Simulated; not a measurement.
# GaP2H2O: results and run times by method

GaP2H2O (SMILES P[P][O][Ga]) has 6 atoms, and is taken here as neutral and with spin multiplicity 2. A run at the CCSD(T)/def2-SVP level (92 basis functions) took 19 s, on 2 threads of an Intel Xeon Platinum 8259CL (Cascade Lake). Every run below took under a minute.

Neighbour distances: Ga–O 1.85 Å, P–P 2.25 Å, P–O 1.65 Å, P–H 1.44 to 1.45 Å. Single points, run with an electronic-structure code. Settings: unrestricted. Each one ran with 2 threads of an Intel Xeon Platinum 8259CL (Cascade Lake).

| Method | Basis | Energy (hartree) | Correlation energy (hartree) | Dipole (D) | Wall time | Notes |
| --- | --- | --- | --- | --- | --- | --- |
| PBE0 | def2-TZVPD (198 functions) | −2683.47643 | – | 2.18 | 13 s | also forces |
| MP2 | def2-TZVPP (191 functions) | −2681.55876 | −0.71040 | – | 13 s | 20 frozen orbitals |
| CCSD(T) | def2-SVP (92 functions) | −2680.89960 | −0.63886 | – | 19 s | 20 frozen orbitals |

No ratio to PBE0/def2-TZVPD is drawn for MP2/def2-TZVPP or CCSD(T)/def2-SVP, since the runs differ in settings.

Another geometry was used too. Neighbour distances: Ga–O 1.80 Å, P–P 2.16 Å, P–O 1.62 Å, P–H 1.39 to 1.40 Å. Single point, run with an electronic-structure code. Settings: def2-SVP (92 functions); unrestricted; no search from other starts. r²SCAN-D4 took 3.9 s on 2 threads of an Intel Xeon Platinum 8259CL (Cascade Lake). Result: energy −2683.39100 hartree.

The CCSD(T)/def2-SVP run was launched with `dft run input.yaml --threads 2 --pin off --max-ram 4350MiB --events-out events.jsonl --progress --plain --runs-dir runs`.

Each time is the wall time of a single run on a host shared with other jobs, which makes it rough. The program was a development build of December 2026, and later builds may differ in speed. Unless noted, its times include a search for a lower state from other starts. Results belong to these settings; their convergence is not shown here.
